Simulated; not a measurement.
# Timings for Al7: PBE, MP2 and more

Al7 has 7 atoms, and is taken here with a charge of +1 and with spin multiplicity 5, which need not be its ground state. A run at the MP2/def2-TZVP level (259 basis functions) took 16 s, on 4 threads of an Arm Neoverse V1, building on an earlier run. Every run below took under a minute.

Neighbour distances: Al–Al 2.59 to 3.00 Å. Single points, run with an electronic-structure code. Settings: unrestricted; no search from other starts. Hardware for each run: 4 threads of an Arm Neoverse V1.

| Method | Basis | Energy (hartree) | Correlation energy (hartree) | Wall time | Notes |
| --- | --- | --- | --- | --- | --- |
| PBE-D4 | def2-TZVP (259 functions) | −1695.90462 | – | 9.5 s | started from an earlier run |
| r²SCAN-D4 | def2-TZVP (259 functions) | −1696.63018 | – | 57 s | started from an earlier run |
| HF | STO-3G (63 functions) | −1672.64008 | – | 0.90 s |  |
| HSE06-D4 | def2-TZVP (259 functions) | −1695.99590 | – | 22 s | started from an earlier run |
| PBE0-D4 | def2-TZVP (259 functions) | −1696.03514 | – | 27 s | started from an earlier run |
| B2PLYP | def2-TZVP (259 functions) | −1695.96336 | – | 29 s | 35 frozen orbitals; started from an earlier run |
| MP2 | def2-TZVP (259 functions) | −1693.64590 | −0.48515 | 16 s | 35 frozen orbitals; started from an earlier run |

No ratio to PBE-D4/def2-TZVP is drawn for the higher levels, because of a start from an earlier run. ⟨S²⟩ of the unrestricted determinant reaches 6.64, against 6.00 for a pure spin state.

The MP2/def2-TZVP run was launched with `dft run in.yaml --threads 4 --pin off --events-out ev --progress --plain --max-ram 4787MiB`.

Each time is the wall time of a single run on a shared host, where other jobs can slow it. The times of the program are those of a development build of December 2026. Results belong to these settings; their convergence is not shown here.
